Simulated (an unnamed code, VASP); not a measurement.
# What r²SCAN cost for BaCu2S2

The system is a crystal of composition BaCu2S2. A relaxation of cell and atoms at the r²SCAN+rVV10 level (10 atoms, 4×4×4 k mesh) finished in 2.6 min in the unnamed code, on 4 threads of an Intel Xeon at 2.5 GHz (Skylake/Cascade Lake).

Starting cell: 10 atoms, space group I4/mcm, edges of 6.530 Å, angles of 110.8°, 110.8° and 106.8°, 21.40 Å³ per atom. Relaxation of cell and atoms, computed with the unnamed code. Settings: plane waves to 500 eV with PAW; a 4×4×4 k mesh; no spin polarisation. r²SCAN+rVV10 took 2.6 min on 4 threads of an Intel Xeon at 2.5 GHz (Skylake/Cascade Lake). Result: relaxed volume 21.74 Å³/atom, gap 0.75 eV.

The cell is the same as at the start above. Single point with forces, stress and fields on a grid, computed with VASP 6.6.1. Settings: plane waves to 600 eV with PAW (Ba_sv, Cu, S); a 4×4×4 k mesh; no spin polarisation; PBEsol with 1 MPI rank on an AMD EPYC (Zen 5). Result: gap 0.39 eV, pressure 0.7 GPa, largest force 0.008 eV/Å.

The r²SCAN+rVV10 run was launched with `dft run input.yaml --threads 4 --pin off --max-ram 4608MiB --backend cpu --events-out ev --progress --plain --runs-dir out`.

Each time is the wall time of a single run on a shared host, where other jobs can slow it. The times of the unnamed code are those of a development build of December 2026. Gaps are read on the k mesh, which can miss the band edges. The results hold for the settings shown, and need not be converged.
